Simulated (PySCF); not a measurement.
# C3H7BO at 2 levels of theory: results, times and hardware

C3H7BO (SMILES B1CCOC1) has 12 atoms, and is taken here as neutral and with spin multiplicity 1. A TDDFT calculation at the B3LYP/def2-SVPD level (159 basis functions) finished in 29 s in PySCF, on 1 thread of an Arm Neoverse N1.

Neighbour distances include: C–O 1.41 to 1.43 Å, C–C 1.54 Å, B–C 1.57 Å, C–H 1.09 to 1.10 Å. TDDFT calculation with polarisability and fields on a grid, computed with PySCF 2.14.0 (with in-house routines). Settings: def2-SVPD (159 functions); density fitting. B3LYP (8 singlets and 3 triplets) took 29 s on 1 thread of an Arm Neoverse N1. Result: lowest singlet excitation 4.42 eV, HOMO–LUMO gap 5.48 eV.

The geometry is the same as above. NMR calculation with field gradients, computed with PySCF 2.14.0 (with in-house routines). Settings: pcSseg-1 (120 functions); density fitting. PBE0 took 16 s on 1 thread of an Arm Neoverse N1. Result: mean C shielding 124.4 ppm, mean H shielding 27.55 ppm, HOMO–LUMO gap 5.82 eV.

Times are wall-clock times, each measured once on a host shared with other jobs, which makes it rough. Results belong to these settings; their convergence is not shown here.
